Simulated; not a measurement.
# ZrGe10 at 5 levels of theory: results, times and hardware

ZrGe10 has 11 atoms, and is taken here as neutral and with spin multiplicity 1. A run at the RPA@PBE/def2-TZVP level (520 basis functions) took 11 s, on one NVIDIA H100 GPU and 2 threads of an AMD EPYC 7R13 (Zen 3), building on an earlier run. Every run below took under a minute.

Neighbour distances: Zr–Ge 2.74 to 3.19 Å, Ge–Ge 2.35 to 2.99 Å. Single points, computed with an electronic-structure code. Settings: def2-TZVP (520 functions); no search from other starts; core potential; started from an earlier run. Each run used one NVIDIA H100 GPU and 2 threads of an AMD EPYC 7R13 (Zen 3).

| Method | Energy (hartree) | Correlation energy (hartree) | HOMO–LUMO gap (eV) | Dipole (D) | Wall time | Notes |
| --- | --- | --- | --- | --- | --- | --- |
| PBE-D4 | −20814.34324 | – | 0.72 | 1.31 | 7.5 s | density fitting; also forces |
| r²SCAN-D4 | −20817.32555 | – | 0.86 | – | 8.0 s | density fitting |
| PBE0-D4 | −20814.78994 | – | 1.95 | – | 9.5 s | density fitting |
| MP2 | −20803.19339 | −2.93584 | – | – | 14 s | 90 frozen orbitals |
| RPA@PBE | −20804.04268 | −4.03706 | – | – | 11 s | 90 frozen orbitals |

No ratio to PBE-D4 is drawn for the higher levels, since the runs differ in settings.

The RPA@PBE run was launched with `dft run in.yaml --threads 2 --pin off --events-out ev --progress --plain --max-ram 32768MiB --backend cuda --devices 0, --max-vram 18GiB`.

Each time is the wall time of a single run on a shared host, where other jobs can slow it. Other jobs may have used the GPU too. The program was a development build of December 2026, and later builds may differ in speed. The results hold for the settings shown, and need not be converged.
